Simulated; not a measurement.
# Timings for CH8NOScSi: PBE0-DH and BCCD(T)

CH8NOScSi has 13 atoms, and is taken here with a charge of −1 and with spin multiplicity 2. A run at the BCCD(T)/aug-cc-pVDZ level (227 basis functions) finished in 39 s, on one NVIDIA H100 GPU and 2 threads of an AMD EPYC 7R13 (Zen 3). Every run below took under a minute.

Neighbour distances include: Sc–O 1.90 Å, Sc–N 1.98 Å, Sc–C 2.20 Å, Si–O 1.63 Å. Single points, run with an electronic-structure code. Each run used one NVIDIA H100 GPU and 2 threads of an AMD EPYC 7R13 (Zen 3).

| Method | Basis | Energy (hartree) | Correlation energy (hartree) | Wall time | Notes |
| --- | --- | --- | --- | --- | --- |
| PBE0-DH | def2-TZVPD (277 functions) | −1222.76300 | – | 14 s | 13 frozen orbitals; unrestricted; density fitting; also forces |
| BCCD(T) | aug-cc-pVDZ (227 functions) | −1221.74280 | −1.04085 | 39 s | 13 frozen orbitals; restricted open-shell |

No cost ratio is given, since the runs differ in settings. The T1 diagnostic reaches 0.076, so coupled cluster is less dependable here than usual.

The BCCD(T)/aug-cc-pVDZ run was launched with `dft run in.yaml --threads 2 --pin off --events-out ev --progress --plain --max-ram 32768MiB --backend cuda --devices 0, --max-vram 18GiB`.

Each time is the wall time of a single run on a shared host, where other jobs can slow it. Other jobs may have used the GPU too. The times of the program are those of a development build of December 2026. Unless noted, its times include a search for a lower state from other starts. Results belong to these settings; their convergence is not shown here.
